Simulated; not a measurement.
# The cost of calculations on InH5O

InH5O has 7 atoms, and is taken here with a charge of −1 and with spin multiplicity 2. A run at the PBE0/def2-TZVPD level (141 basis functions) finished in 1.7 s, on 2 threads of an Intel Xeon 6975P-C (Granite Rapids). Every run below took under ten seconds.

Neighbour distances: In–O 2.42 Å, In–H 1.73 to 1.74 Å, O–H 0.97 Å. Single point, run with an electronic-structure code. Settings: def2-TZVPD (141 functions); unrestricted; no search from other starts; core potential. PBE0 took 1.7 s on 2 threads of an Intel Xeon 6975P-C (Granite Rapids). Result: energy −268.28027 hartree.

Another geometry was used too. Neighbour distances: In–O 2.24 Å, In–H 1.42 to 1.99 Å, O–H 0.64 to 1.20 Å. The geometry need not be a minimum. Single point, run with an electronic-structure code. Settings: def2-TZVPD (141 functions); restricted open-shell; core potential. r²SCAN50-D3(BJ) took 4.6 s on 4 threads of an Arm Neoverse V1. Result: energy −267.99850 hartree.

The PBE0 run was launched with `dft run input.yaml --threads 2 --pin off --max-ram 5220MiB --events-out events.jsonl --progress --plain --runs-dir runs`.

Each time is the wall time of a single run on a host shared with other jobs, which makes it rough. The times of the program are those of a development build of December 2026. Unless noted, its times include a search for a lower state from other starts. Results belong to these settings; their convergence is not shown here.
